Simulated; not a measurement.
CH5AlO2Sn at 12 levels of theory: results, times and hardware

CH5AlO2Sn has 10 atoms, and is taken here as neutral and with spin multiplicity 1. A run at the CCSD(T)/def2-TZVPP level (255 basis functions) needed 2.3 min, on 4 threads of an Intel Xeon Platinum 8488C (Sapphire Rapids). Every run below took under five minutes.

Neighbour distances include: Al–Sn 3.02 Å, Sn–O 1.96 to 1.97 Å, Al–O 1.71 Å, Al–C 1.99 Å. Single points, computed with an electronic-structure code. Settings: core potential. Hardware for each run: 4 threads of an Intel Xeon Platinum 8488C (Sapphire Rapids).

Method     Basis                       Energy (hartree)  Correlation energy (hartree)  HOMO–LUMO gap (eV)  Dipole (D)  Wall time  Notes
LDA        def2-TZVPP (255 functions)  −645.58317        –                             4.16                –           1.2 s
revPBE-D4  def2-TZVPP (255 functions)  −648.37447        –                             4.27                –           1.6 s
B97M-V     def2-TZVPP (255 functions)  −648.33079        –                             4.65                –           5.5 s
r²SCAN-D4  def2-TZVPP (255 functions)  −648.38511        –                             4.78                0.46        3.3 s      also forces
HF         def2-SVPD (162 functions)   −645.58860        –                             –                   0.46        1.9 s      also forces
HSE06-D4   def2-TZVPP (255 functions)  −648.09254        –                             5.49                –           2.7 s
LC-ωPBE    def2-TZVPP (255 functions)  −648.26309        –                             10.96               –           2.2 s
PBE0-D4    def2-TZVPP (255 functions)  −648.10986        –                             6.26                –           2.5 s
B2PLYP     def2-TZVPP (255 functions)  −647.96770        –                             –                   –           5.5 s      12 frozen orbitals
MP2        def2-QZVPP (473 functions)  −647.23750        −1.31408                      –                   –           17 s       12 frozen orbitals
RPA@PBE    def2-TZVPP (255 functions)  −647.44176        −1.61824                      –                   –           6.5 s      12 frozen orbitals
CCSD(T)    def2-TZVPP (255 functions)  −647.00631        −1.10232                      –                   –           2.3 min    12 frozen orbitals

At the same numerical settings on the same kind of machine, B2PLYP/def2-TZVPP took about 4.4 times as long as LDA/def2-TZVPP, RPA@PBE/def2-TZVPP about 5.2 times and CCSD(T)/def2-TZVPP about 110 times. No ratio to LDA/def2-TZVPP is drawn for r²SCAN-D4/def2-TZVPP or MP2/def2-QZVPP, since the runs differ in settings.

The CCSD(T)/def2-TZVPP run was launched with:
    dft run in.yaml --threads 4 --pin off --events-out ev --progress --plain --max-ram 10444MiB

Each time is the wall time of a single run on a shared host, where other jobs can slow it. The program was a development build of December 2026, and later builds may differ in speed. Unless noted, its times include a search for a lower state from other starts. The results hold for the settings shown, and need not be converged.
